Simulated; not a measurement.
# Al3SiCN3: results and run times by method

The system is a periodic cell of composition Al3SiCN3. A run at the HSE06 level (96 atoms, 1×1×1 k mesh) took 3.5 min, on 7 threads of an Arm Neoverse V2. Every run below took under five minutes.

Cell: 96 atoms, space group P1, edges of 9.353, 10.786 and 10.003 Å, angles of 90°, 10.51 Å³ per atom. Single point with forces, populations and analysis of states, run with an electronic-structure code. Settings: plane waves to 420 eV with PAW; a 1×1×1 k mesh; no spin polarisation. HSE06 took 3.5 min on 7 threads of an Arm Neoverse V2. Result: gap 3.26 eV, largest force 0.298 eV/Å.

Starting cell: 96 atoms, space group P1, edges of 9.313, 10.754 and 9.999 Å, angles of 90°, 10.43 Å³ per atom. Relaxation of the atoms and part of the cell, computed with an electronic-structure code. Further output: populations. Settings: plane waves to 420 eV with PAW; a 1×1×1 shifted k mesh; no spin polarisation; symmetry off. PBEsol took 83 s on 7 threads of an Arm Neoverse V2. Result: relaxed volume 10.51 Å³/atom, gap 2.67 eV.

The HSE06 run was launched with `dft run in.yaml --threads 7 --pin off --max-ram 13300MiB --runs-dir r --events-out ev --progress --plain`.

Each time is the wall time of a single run on a shared host, where other jobs can slow it. The program was a development build of December 2026, and later builds may differ in speed. Gaps are read on the k mesh, which can miss the band edges. The results hold for the settings shown, and need not be converged.
